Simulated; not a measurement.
CAlN: results and run times by method

CAlN has 3 atoms, and is taken here with a charge of +1 and with spin multiplicity 4, which need not be its ground state. A run at the CCSDT(Q)/cc-pVTZ level (94 basis functions) took 67 s, on one NVIDIA H100 GPU and 2 threads of an AMD EPYC 7R13 (Zen 3). Every run below took under five minutes.

Neighbour distances: Al–N 1.74 Å, Al–C 1.90 Å. Single points, run with an electronic-structure code.

Method    Basis                   Energy (hartree)  Correlation energy (hartree)  Wall time  Hardware                                            Notes
PBE       cc-pVTZ (94 functions)  −334.41798        –                             25 s       1 × NVIDIA H100 + 2 threads, AMD EPYC 7R13 (Zen 3)  unrestricted
r²SCAN    cc-pVTZ (94 functions)  −334.60513        –                             15 s       1 × NVIDIA H100 + 2 threads, AMD EPYC 7R13 (Zen 3)  unrestricted
HF        cc-pVTZ (94 functions)  −333.76547        –                             14 s       1 thread, AMD EPYC 7R13 (Zen 3)                     unrestricted
B3LYP     cc-pVTZ (94 functions)  −334.69102        –                             6.5 s      1 × NVIDIA H100 + 2 threads, AMD EPYC 7R13 (Zen 3)  unrestricted
PBE0      cc-pVTZ (94 functions)  −334.44571        –                             7.0 s      1 × NVIDIA H100 + 2 threads, AMD EPYC 7R13 (Zen 3)  unrestricted
ωB97M-V   cc-pVTZ (94 functions)  −334.62426        –                             12 s       1 × NVIDIA H100 + 2 threads, AMD EPYC 7R13 (Zen 3)  unrestricted
B2PLYP    cc-pVTZ (94 functions)  −334.48181        –                             8.5 s      1 × NVIDIA H100 + 2 threads, AMD EPYC 7R13 (Zen 3)  7 frozen orbitals; unrestricted
MP2       cc-pVDZ (46 functions)  −333.90780        −0.18143                      4.6 s      1 thread, Arm Neoverse V1                           7 frozen orbitals; unrestricted
RPA@PBE   cc-pVTZ (94 functions)  −334.21924        −0.52333                      10 s       1 × NVIDIA H100 + 2 threads, AMD EPYC 7R13 (Zen 3)  7 frozen orbitals; unrestricted
CCSD(T)   cc-pVDZ (46 functions)  −333.94652        −0.25980                      22 s       1 thread, Arm Neoverse V1                           7 frozen orbitals; restricted open-shell; also forces
CCSDT(Q)  cc-pVTZ (94 functions)  −334.07328        −0.30780                      67 s       1 × NVIDIA H100 + 2 threads, AMD EPYC 7R13 (Zen 3)  7 frozen orbitals; unrestricted

No ratio to PBE/cc-pVTZ is drawn for the higher levels, because of different hardware or settings or searches for a lower state. ⟨S²⟩ of the unrestricted determinant reaches 4.76, against 3.75 for a pure spin state.

The CCSDT(Q)/cc-pVTZ run was launched with:
    dft run in.yaml --threads 2 --pin off --events-out ev --progress --plain --max-ram 24576MiB --backend cuda --devices 0, --max-vram 18GiB

Each time is the wall time of a single run on a shared host, where other jobs can slow it. Other jobs may have used the GPU too. The program was a development build of December 2026, and later builds may differ in speed. Unless noted, its times include a search for a lower state from other starts. The results hold for the settings shown, and need not be converged.
